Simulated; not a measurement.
# What PBE and CCSD(T) cost for C6H12S

C6H12S has 19 atoms, and is taken here with a charge of +1 and with spin multiplicity 2. A run at the CCSD(T)/def2-TZVPP level (396 basis functions) needed 3.8 min, on one NVIDIA H100 GPU and 2 threads of an AMD EPYC 7R13 (Zen 3). Every run below took under five minutes.

Neighbour distances: C–S 1.80 Å, C–C 1.52 to 1.54 Å, C–H 1.09 to 1.10 Å. Single points, computed with an electronic-structure code. Settings: unrestricted. Hardware for each run: one NVIDIA H100 GPU and 2 threads of an AMD EPYC 7R13 (Zen 3).

| Method | Basis | Energy (hartree) | Correlation energy (hartree) | Wall time | Notes |
| --- | --- | --- | --- | --- | --- |
| PBE-D4 | def2-TZVPP (396 functions) | −633.36916 | – | 13 s |  |
| r²SCAN-D4 | def2-TZVPP (396 functions) | −633.68642 | – | 9.5 s |  |
| B3LYP-D4 | def2-TZVPP (396 functions) | −633.90261 | – | 7.0 s |  |
| PBE0-D4 | def2-TZVPP (396 functions) | −633.44138 | – | 8.0 s |  |
| ωB97M-V | def2-TZVPP (396 functions) | −633.69829 | – | 9.5 s |  |
| B2PLYP | def2-TZVPP (396 functions) | −633.49599 | – | 8.5 s | 11 frozen orbitals |
| MP2 | def2-QZVPP (772 functions) | −632.82398 | −1.24748 | 16 s | 11 frozen orbitals |
| CCSD(T) | def2-TZVPP (396 functions) | −632.85516 | −1.30062 | 3.8 min | 11 frozen orbitals |

No ratio to PBE-D4/def2-TZVPP is drawn for the higher levels, because of different settings or searches for a lower state.

The CCSD(T)/def2-TZVPP run was launched with `dft run in.yaml --threads 2 --pin off --events-out ev --progress --plain --max-ram 32768MiB --backend cuda --devices 0, --max-vram 18GiB`.

Times are wall-clock times, each measured once on a host shared with other jobs, which makes it rough. Other jobs may have used the GPU too. The program was a development build of December 2026, and later builds may differ in speed. Unless noted, its times include a search for a lower state from other starts. Results belong to these settings; their convergence is not shown here.
